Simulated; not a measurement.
# What PBE and r²SCAN cost for Cs3LiCl4

The system is a crystal of composition Cs3LiCl4. A relaxation of cell and atoms at the r²SCAN level (8 atoms, 4×4×6 k mesh) needed 2.6 min, on 1 thread of an Arm Neoverse V2.

Starting cell: 8 atoms, space group P4/mmm, edges of 8.115, 8.115 and 4.028 Å, angles of 90°, 33.16 Å³ per atom. Relaxations of cell and atoms, computed with an electronic-structure code. Settings: a 4×4×6 k mesh; no spin polarisation.
- PBE (plane waves to 420 eV with PAW): 66 s on 1 thread of an Arm Neoverse V1; relaxed volume 32.95 Å³/atom, gap 4.37 eV
- PBEsol (plane waves to 420 eV with PAW; also fields on a grid): 45 s on 2 threads of an Arm Neoverse V2; relaxed volume 30.12 Å³/atom, gap 4.47 eV
- r²SCAN (plane waves to 500 eV with PAW): 2.6 min on 1 thread of an Arm Neoverse V2; relaxed volume 31.83 Å³/atom, gap 5.21 eV

No ratio to PBE is drawn for r²SCAN, since the runs differ in hardware and settings.

The r²SCAN run was launched with `dft run input.yaml --threads 1 --pin off --max-ram 3072MiB --backend cpu --events-out ev --progress --plain --runs-dir out`.

Times are wall-clock times, each measured once on a shared host, where other jobs can slow it. The program was a development build of December 2026, and later builds may differ in speed. Gaps are read on the k mesh, which can miss the band edges. Results belong to these settings; their convergence is not shown here.
